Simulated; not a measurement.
# What PBE and r²SCAN cost for ZrRh2Ga

The system is a crystal of composition ZrRh2Ga. A relaxation of cell and atoms at the r²SCAN level (4 atoms, 12×12×12 k mesh) took 2.1 min, on 1 thread of an Arm Neoverse V1. Every run below took under five minutes.

Starting cell: 4 atoms, space group Fm-3m, edges of 4.480 Å, angles of 60°, 15.90 Å³ per atom. Relaxations of cell and atoms, run with an electronic-structure code. Settings: a 12×12×12 k mesh; no spin polarisation. Hardware for each run: 1 thread of an Arm Neoverse V1.
- PBE (plane waves to 420 eV with PAW): 37 s; relaxed volume 15.89 Å³/atom, no gap
- r²SCAN (plane waves to 500 eV with PAW): 2.1 min; relaxed volume 15.55 Å³/atom, no gap

No cost ratio is given, since the runs differ in settings.

The r²SCAN run was launched with `dft run input.yaml --threads 1 --pin off --max-ram 2560MiB --backend cpu --events-out ev --progress --plain --runs-dir out`.

Each time is the wall time of a single run on a shared host, where other jobs can slow it. The times of the program are those of a development build of December 2026. Results belong to these settings; their convergence is not shown here.
